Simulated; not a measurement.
# How long does HSE06 take for LaW31S63?

The system is a supercell of composition LaW31S63 with a charge of +1 per cell. A run at the HSE06 level (95 atoms, 1×1×1 shifted k mesh) finished in 47 s, on one NVIDIA H100 GPU and 4 threads of an AMD EPYC 7R13 (Zen 3). Every run below took under a minute.

Cell: 95 atoms, edges of 12.508, 12.508 and 12.165 Å, angles of 90°, 90° and 120°, 17.35 Å³ per atom. Single points with forces, computed with an electronic-structure code. Settings: a 1×1×1 shifted k mesh; no spin polarisation. Each one ran with one NVIDIA H100 GPU and 4 threads of an AMD EPYC 7R13 (Zen 3).
- r²SCAN (plane waves to 500 eV with PAW (an earlier set)): 4.1 s; gap 0.24 eV, largest force 0.335 eV/Å
- HSE06 (plane waves to 420 eV with PAW (an earlier set)): 47 s; largest force 0.589 eV/Å

No cost ratio is given, since the runs differ in settings. At one k point in this cell, the results of HSE06 may be off.

Times are wall-clock times, each measured once on a host shared with other jobs, which makes it rough. Other jobs may have used the GPU too. The program was a development build of December 2026, and later builds may differ in speed. Gaps lie between the cell's highest filled and lowest empty level on the k mesh. The results hold for the settings shown, and need not be converged.
